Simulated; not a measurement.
# Timings for CaS: PBE, HSE06 and more

The system is a slab of composition CaS. A run at the HSE06 level (2 atoms, 6×6×1 k mesh) finished in 52 s, on 4 threads of an Arm Neoverse V2. Every run below took under a minute.

Cell: 2 atoms, edges of 4.565, 4.565 and 24.600 Å, angles of 90°, 90° and 120°. Single points with forces and stress, computed with an electronic-structure code. Settings: a 6×6×1 k mesh; no spin polarisation.

| Method | Basis | Gap (eV) | Wall time | Hardware | Notes |
| --- | --- | --- | --- | --- | --- |
| PBE | PAW, 420 eV | 3.26 | 1.9 s | 4 threads, Arm Neoverse V2 |  |
| r²SCAN | PAW, 500 eV | 3.86 | 9.0 s | 2 threads, AMD EPYC 7R13 (Zen 3) | also bands on a path |
| HSE06 | PAW, 420 eV | 4.18 | 52 s | 4 threads, Arm Neoverse V2 |  |
| PBE0 | PAW, 420 eV | 4.89 | 26 s | 1 × NVIDIA H100 + 2 threads, AMD EPYC 7R13 (Zen 3) | also bands on a path |

At the same numerical settings on the same kind of machine, HSE06 took about 28 times as long as PBE. No ratio to PBE is drawn for r²SCAN or PBE0, since the runs differ in hardware and settings. The gap is 0.92 eV wider with HSE06 than with PBE.

The starting cell is the same as above. Relaxations of the atoms and part of the cell, computed with an electronic-structure code. Further output: fields on a grid. Settings: plane waves to 420 eV with PAW; a 6×6×1 k mesh; no spin polarisation. Each run used one NVIDIA H100 GPU and 2 threads of an AMD EPYC 7R13 (Zen 3).

| Method | Gap (eV) | Wall time |
| --- | --- | --- |
| LDA | 3.30 | 15 s |
| HSE06 | 4.18 | 59 s |

No ratio is drawn from the two times, because of possibly different numbers of steps. The gap is 0.88 eV wider with HSE06 than with LDA.

The HSE06 (single point) run was launched with `dft run input.yaml --threads 4 --pin off --max-ram 4608MiB --backend cpu --events-out ev --progress --plain --runs-dir out`.

Each time is the wall time of a single run on a shared host, where other jobs can slow it. Other jobs may have used the GPU too. The program was a development build of December 2026, and later builds may differ in speed. Gaps lie between the cell's highest filled and lowest empty level on the k mesh. Results belong to these settings; their convergence is not shown here.
